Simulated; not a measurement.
# How long does r²SCAN take for TiGe2Se4?

The system is a crystal of composition TiGe2Se4. A relaxation of cell and atoms at the r²SCAN+rVV10 level (7 atoms, 8×8×8 k mesh) needed 2.8 min, on 4 threads of an Arm Neoverse V1. Every run below took under five minutes.

Starting cell: 7 atoms, space group R-3m, edges of 16.769 Å, angles of 12.1°, 25.88 Å³ per atom. Relaxation of cell and atoms, run with an electronic-structure code. Settings: plane waves to 500 eV with PAW; an 8×8×8 k mesh; no spin polarisation. r²SCAN+rVV10 took 2.8 min on 4 threads of an Arm Neoverse V1. Result: relaxed volume 26.59 Å³/atom, no gap.

Starting cell: 7 atoms, space group R-3m, edges of 13.115 Å, angles of 17.2°, 24.53 Å³ per atom. Relaxation of cell and atoms, computed with an electronic-structure code. Settings: plane waves to 420 eV with PAW; a 6×6×6 k mesh; no spin polarisation. PBEsol took 1.7 min on 4 threads of an Arm Neoverse V1. Result: relaxed volume 25.88 Å³/atom, no gap.

The r²SCAN+rVV10 run was launched with `dft run input.yaml --threads 4 --pin off --max-ram 4608MiB --backend cpu --events-out ev --progress --plain --runs-dir out`.

Times are wall-clock times, each measured once on a shared host, where other jobs can slow it. The times of the program are those of a development build of December 2026. Results belong to these settings; their convergence is not shown here.
